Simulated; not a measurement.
# GeSi2H2F at 2 levels of theory: results, times and hardware

GeSi2H2F (SMILES F[Si]#[Ge][SiH2-]) has 6 atoms, and is taken here with a charge of −1 and with spin multiplicity 1. A run at the r²SCAN-D4/def2-SVPD level (125 basis functions) took 2.2 s, on 2 threads of an Intel Xeon Platinum 8259CL (Cascade Lake). Every run below took under ten seconds.

Neighbour distances: Ge–Si 2.20 to 2.34 Å, Si–F 1.80 Å, Si–H 1.51 Å. Single points, computed with an electronic-structure code. Hardware for each run: 2 threads of an Intel Xeon Platinum 8259CL (Cascade Lake).

| Method | Basis | Energy (hartree) | HOMO–LUMO gap (eV) | Wall time | Notes |
| --- | --- | --- | --- | --- | --- |
| r²SCAN-D4 | def2-SVPD (125 functions) | −2756.47217 | 1.13 | 2.2 s | no search from other starts |
| HF | STO-3G (43 functions) | −2721.87907 | – | 0.44 s |  |

No cost ratio is given, since the runs differ in settings.

The r²SCAN-D4/def2-SVPD run was launched with `dft run input.yaml --threads 2 --pin off --max-ram 4350MiB --events-out events.jsonl --progress --plain --runs-dir runs`.

Times are wall-clock times, each measured once on a shared host, where other jobs can slow it. The program was a development build of December 2026, and later builds may differ in speed. Unless noted, its times include a search for a lower state from other starts. Results belong to these settings; their convergence is not shown here.
